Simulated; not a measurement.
# The cost of calculations on Si4Te3

Si4Te3 has 7 atoms, and is taken here as neutral and with spin multiplicity 1. A run at the PBE0-D4/def2-TZVP level (298 basis functions) took 14 s, on 4 threads of an Arm Neoverse V2. Every run below took under a minute.

Neighbour distances: Si–Te 2.44 to 2.95 Å, Si–Si 2.40 to 2.61 Å. Single points, run with an electronic-structure code. Settings: def2-TZVP (298 functions); no search from other starts; core potential. Each run used 4 threads of an Arm Neoverse V2.
- PBE-D4 (started from an earlier run): 6.5 s; energy −1961.61976 hartree, HOMO–LUMO gap 1.26 eV
- revPBE-D4 (started from an earlier run): 6.0 s; energy −1962.13257 hartree, HOMO–LUMO gap 1.28 eV
- PBE0-D4: 14 s; energy −1961.74871 hartree, HOMO–LUMO gap 2.56 eV

No ratio to PBE-D4 is drawn for PBE0-D4, since the runs differ in settings.

The PBE0-D4 run was launched with `dft run in.yaml --threads 4 --pin off --events-out ev --progress --plain --max-ram 6963MiB`.

Each time is the wall time of a single run on a host shared with other jobs, which makes it rough. The program was a development build of December 2026, and later builds may differ in speed. The results hold for the settings shown, and need not be converged.
